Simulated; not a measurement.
# Timings for CH5ClGaSn: HF and r²SCAN

CH5ClGaSn (SMILES [CH3][SnH2][Ga+][Cl]) has 9 atoms, and is taken here with a charge of +1 and with spin multiplicity 1. A run at the r²SCAN-D4/def2-SVP level (115 basis functions) took 1.3 s, on 2 threads of an Intel Xeon 6975P-C (Granite Rapids). Every run below took under ten seconds.

Neighbour distances include: Ga–Sn 2.82 Å, Sn–C 2.18 Å, Ga–Cl 2.07 Å, Sn–H 1.71 Å. Single points, run with an electronic-structure code. Each one ran with 2 threads of an Intel Xeon 6975P-C (Granite Rapids).

| Method | Basis | Energy (hartree) | HOMO–LUMO gap (eV) | Wall time | Notes |
| --- | --- | --- | --- | --- | --- |
| r²SCAN-D4 | def2-SVP (115 functions) | −2639.84556 | 5.13 | 1.3 s | no search from other starts; core potential |
| HF | STO-3G (64 functions) | −8359.00305 | – | 0.77 s |  |

No cost ratio is given, since the runs differ in settings.

The r²SCAN-D4/def2-SVP run was launched with `dft run input.yaml --threads 2 --pin off --max-ram 4350MiB --events-out events.jsonl --progress --plain --runs-dir runs`.

Times are wall-clock times, each measured once on a host shared with other jobs, which makes it rough. The program was a development build of December 2026, and later builds may differ in speed. Unless noted, its times include a search for a lower state from other starts. Results belong to these settings; their convergence is not shown here.
